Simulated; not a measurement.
BSiH2OF: results and run times by method

BSiH2OF (SMILES B[Si](=O)F) has 6 atoms, and is taken here as neutral and with spin multiplicity 1. A run at the r²SCAN-D4/def2-SVP level (70 basis functions) needed 0.82 s, on 1 thread of an Intel Xeon 6975P-C (Granite Rapids). Every run below took under ten seconds.

Neighbour distances: Si–F 1.62 Å, Si–O 1.51 Å, B–Si 1.94 Å, B–H 1.17 Å. Single points, computed with an electronic-structure code. Each one ran with 1 thread of an Intel Xeon 6975P-C (Granite Rapids).

Method     Basis                    Energy (hartree)  HOMO–LUMO gap (eV)  Wall time  Notes
r²SCAN-D4  def2-SVP (70 functions)  −490.24466        2.39                0.82 s     no search from other starts
HF         STO-3G (26 functions)    −482.93124        –                   0.10 s

No ratio is drawn from the two times, since the runs differ in settings.

The r²SCAN-D4/def2-SVP run was launched with:
    dft run input.yaml --threads 1 --pin off --max-ram 2610MiB --events-out events.jsonl --progress --plain --runs-dir runs

Times are wall-clock times, each measured once on a host shared with other jobs, which makes it rough. The program was a development build of December 2026, and later builds may differ in speed. Unless noted, its times include a search for a lower state from other starts. The results hold for the settings shown, and need not be converged.
